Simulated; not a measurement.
# The cost of calculations on CH7AlSi2

CH7AlSi2 (SMILES [AlH2][C](=[SiH2])[SiH3]) has 11 atoms, and is taken here as neutral and with spin multiplicity 1. A run at the r²SCAN-D4/def2-SVP level (103 basis functions) needed 1.1 s, on 2 threads of an Intel Xeon 6975P-C (Granite Rapids). Every run below took under ten seconds.

Neighbour distances: Si–C 1.78 to 1.89 Å, Al–C 1.96 Å, Si–H 1.47 Å, Al–H 1.56 Å. Single points, run with an electronic-structure code. Hardware for each run: 2 threads of an Intel Xeon 6975P-C (Granite Rapids).

| Method | Basis | Energy (hartree) | HOMO–LUMO gap (eV) | Wall time | Notes |
| --- | --- | --- | --- | --- | --- |
| r²SCAN-D4 | def2-SVP (103 functions) | −863.26974 | 3.35 | 1.1 s | no search from other starts |
| HF | STO-3G (39 functions) | −851.59460 | – | 0.12 s |  |

No ratio is drawn from the two times, since the runs differ in settings.

The r²SCAN-D4/def2-SVP run was launched with `dft run input.yaml --threads 2 --pin off --max-ram 4350MiB --events-out events.jsonl --progress --plain --runs-dir runs`.

Times are wall-clock times, each measured once on a host shared with other jobs, which makes it rough. The program was a development build of December 2026, and later builds may differ in speed. Unless noted, its times include a search for a lower state from other starts. The results hold for the settings shown, and need not be converged.
